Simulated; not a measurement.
# What PBE and MP2 cost for As6Se

As6Se has 7 atoms, and is taken here as neutral and with spin multiplicity 1. A run at the MP2/def2-SVP level (224 basis functions) finished in 26 s, on 4 threads of an Arm Neoverse V1, building on an earlier run.

Neighbour distances: As–Se 2.36 to 2.40 Å, As–As 2.31 to 2.60 Å. Single points, run with an electronic-structure code. Settings: no search from other starts; started from an earlier run. Hardware for each run: 4 threads of an Arm Neoverse V1.

| Method | Basis | Energy (hartree) | Correlation energy (hartree) | HOMO–LUMO gap (eV) | Dipole (D) | Wall time | Notes |
| --- | --- | --- | --- | --- | --- | --- | --- |
| BLYP-D4 | def2-TZVP (336 functions) | −15817.38490 | – | 2.00 | – | 11 s |  |
| PBE-D4 | def2-TZVP (336 functions) | −15814.68027 | – | 2.03 | 1.11 | 14 s | also forces |
| r²SCAN-D4 | def2-TZVP (336 functions) | −15816.94259 | – | 2.19 | – | 27 s |  |
| LC-ωPBE | def2-TZVP (336 functions) | −15814.76566 | – | 7.30 | – | 21 s |  |
| PBE0-D4 | def2-TZVP (336 functions) | −15815.11149 | – | 3.44 | – | 37 s |  |
| MP2 | def2-SVP (224 functions) | −15804.81726 | −1.63688 | – | – | 26 s | 63 frozen orbitals |

No ratio to PBE-D4/def2-TZVP is drawn for the higher levels, since the runs differ in settings.

The MP2/def2-SVP run was launched with `dft run in.yaml --threads 4 --pin off --events-out ev --progress --plain --max-ram 4787MiB`.

Each time is the wall time of a single run on a shared host, where other jobs can slow it. The times of the program are those of a development build of December 2026. The results hold for the settings shown, and need not be converged.
